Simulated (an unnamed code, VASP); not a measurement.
# The cost of calculations on V2F6

The system is a slab of composition V2F6. A run at the r²SCAN level (8 atoms, 4×4×1 shifted k mesh) finished in 58 min in VASP, with 1 MPI rank on an Intel Xeon.

Starting cell: 8 atoms, edges of 5.085, 5.007 and 20.186 Å, angles of 90°, 90° and 60.2°. Relaxation of the atoms, computed with the unnamed code. Further output: DOS, populations and fields on a grid. Settings: plane waves to 420 eV with PAW; a 4×4×1 k mesh; spin-polarised; started from an earlier run; PBE+U (U = 1.65 eV on V). Result: gap 0.76 eV, net moment 2.00 μB.

Another structure of this composition: 8 atoms, edges of 5.263, 5.467 and 17.023 Å, angles of 90°, 90° and 116.6°. Single point with forces, stress and populations, run with VASP 6.6.1. Settings: plane waves to 580 eV with PAW (F, V_sv); a 4×4×1 shifted k mesh; spin-polarised. r²SCAN took 58 min with 1 MPI rank on an Intel Xeon. Result: gap 0.03 eV, largest force 4.271 eV/Å, net moment 0.82 μB.

The forces show that the atoms are well away from equilibrium. The time of r²SCAN includes a first step with PBE, which took 15 min.

Each step of the r²SCAN run was launched with `mpirun -np 1 vasp_std > vasp.out`.

Each time is the wall time of a single run on a shared host, where other jobs can slow it. The unnamed code was a development build of December 2026. Gaps lie between the cell's highest filled and lowest empty level on the k mesh. Some runs may not have reached the lowest state. Results belong to these settings; their convergence is not shown here.
